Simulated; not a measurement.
# AlGeNH5F: results and run times by method

AlGeNH5F has 9 atoms, and is taken here as neutral and with spin multiplicity 1. A run at the CCSD(T)/def2-SVP level (103 basis functions) took 8.7 s, on 2 threads of an Arm Neoverse V1. Every run below took under ten seconds.

Neighbour distances include: Al–Ge 2.82 Å, Ge–N 2.15 Å, Al–F 1.69 Å, Al–N 1.93 Å. Single points, computed with an electronic-structure code. Each run used 2 threads of an Arm Neoverse V1.
- PBE0 (def2-TZVPD, 219 functions; also forces): 9.0 s; energy −2476.68480 hartree, HOMO–LUMO gap 5.73 eV, dipole 3.23 D
- MP2 (def2-TZVPP, 222 functions; 16 frozen orbitals): 5.4 s; energy −2475.08017 hartree, correlation energy −0.80951 hartree
- CCSD(T) (def2-SVP, 103 functions; 16 frozen orbitals): 8.7 s; energy −2474.43247 hartree, correlation energy −0.70719 hartree

No ratio to PBE0/def2-TZVPD is drawn for MP2/def2-TZVPP or CCSD(T)/def2-SVP, since the runs differ in settings.

The CCSD(T)/def2-SVP run was launched with `dft run input.yaml --threads 2 --pin off --max-ram 4350MiB --events-out events.jsonl --progress --plain --runs-dir runs`.

Times are wall-clock times, each measured once on a host shared with other jobs, which makes it rough. The times of the program are those of a development build of December 2026. Unless noted, its times include a search for a lower state from other starts. Results belong to these settings; their convergence is not shown here.
